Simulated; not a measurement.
# C4H5F at 2 levels of theory: results, times and hardware

C4H5F (SMILES C=CC(=C)F) has 10 atoms, and is taken here as neutral and with spin multiplicity 3, which need not be its ground state. A run at the PBE0/def2-TZVPD level (233 basis functions) needed 24 s, on 2 threads of an Intel Xeon at 2.5 GHz (Skylake/Cascade Lake). Every run below took under a minute.

Neighbour distances: C–F 1.35 Å, C–C 1.34 to 1.45 Å, C–H 1.09 to 1.10 Å. Single point, computed with an electronic-structure code. Settings: def2-TZVPD (233 functions); unrestricted. PBE0 took 24 s on 2 threads of an Intel Xeon at 2.5 GHz (Skylake/Cascade Lake). Result: energy −254.92981 hartree.

Another geometry was used too. Neighbour distances: C–F 1.35 Å, C–C 1.33 to 1.45 Å, C–H 1.07 to 1.08 Å. Single point, run with an electronic-structure code. Settings: def2-SVP (95 functions); unrestricted; no search from other starts. r²SCAN-D4 took 2.8 s on 2 threads of an Intel Xeon at 2.7 GHz. Result: energy −254.78380 hartree.

The PBE0/def2-TZVPD run was launched with `dft run input.yaml --threads 2 --pin off --max-ram 4350MiB --events-out events.jsonl --progress --plain --runs-dir runs`.

Each time is the wall time of a single run on a shared host, where other jobs can slow it. The program was a development build of December 2026, and later builds may differ in speed. Unless noted, its times include a search for a lower state from other starts. The results hold for the settings shown, and need not be converged.
